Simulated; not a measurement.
# What HF and r²SCAN cost for C6H4FNSe

C6H4FNSe has 13 atoms, and is taken here as neutral and with spin multiplicity 1. A run at the r²SCAN-D4/def2-SVP level (164 basis functions) finished in 3.9 s, on 4 threads of an Arm Neoverse V2. Every run below took under ten seconds.

Neighbour distances: C–F 1.39 Å, C–N 1.14 Å, C–C 1.23 to 1.60 Å, C–H 1.05 to 1.11 Å. No bond of normal length joins C6H4FN and Se, which come within 3.06 Å. Single points, run with an electronic-structure code. Each one ran with 4 threads of an Arm Neoverse V2.

| Method | Basis | Energy (hartree) | Wall time | Notes |
| --- | --- | --- | --- | --- |
| r²SCAN-D4 | def2-SVP (164 functions) | −2786.02746 | 3.9 s | no search from other starts |
| HF | STO-3G (62 functions) | −2751.65060 | 2.1 s |  |

No cost ratio is given, since the runs differ in settings.

The r²SCAN-D4/def2-SVP run was launched with `dft run input.yaml --threads 4 --pin off --max-ram 7830MiB --events-out events.jsonl --progress --plain --runs-dir runs`.

Each time is the wall time of a single run on a host shared with other jobs, which makes it rough. The times of the program are those of a development build of December 2026. Unless noted, its times include a search for a lower state from other starts. The results hold for the settings shown, and need not be converged.
